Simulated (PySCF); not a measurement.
C4H2FNO: results and run times by method

C4H2FNO (SMILES N#CC=C(F)C=O) has 9 atoms, and is taken here as neutral and with spin multiplicity 1. An NMR calculation at the PBE0/pcSseg-1 level (129 basis functions) needed 18 s in PySCF, on 1 thread of an AMD EPYC. Every run below took under a minute.

Neighbour distances include: C–F 1.32 Å, C–O 1.20 Å, C–N 1.16 Å, C–C 1.34 to 1.49 Å. NMR calculations, run with PySCF 2.14.0 (with in-house routines). Settings: pcSseg-1 (129 functions); density fitting. Hardware for each run: 1 thread of an AMD EPYC.

Method  Mean C shielding (ppm)  Mean H shielding (ppm)  HOMO–LUMO gap (eV)  Wall time  Notes
KT2     50.8                    24.01                   2.92                30 s
PBE0    39.7                    23.66                   5.31                18 s       continuum solvent, chloroform

No ratio is drawn from the two times, since the runs differ in settings.

Times are wall-clock times, each measured once on a shared host, where other jobs can slow it. Results belong to these settings; their convergence is not shown here.
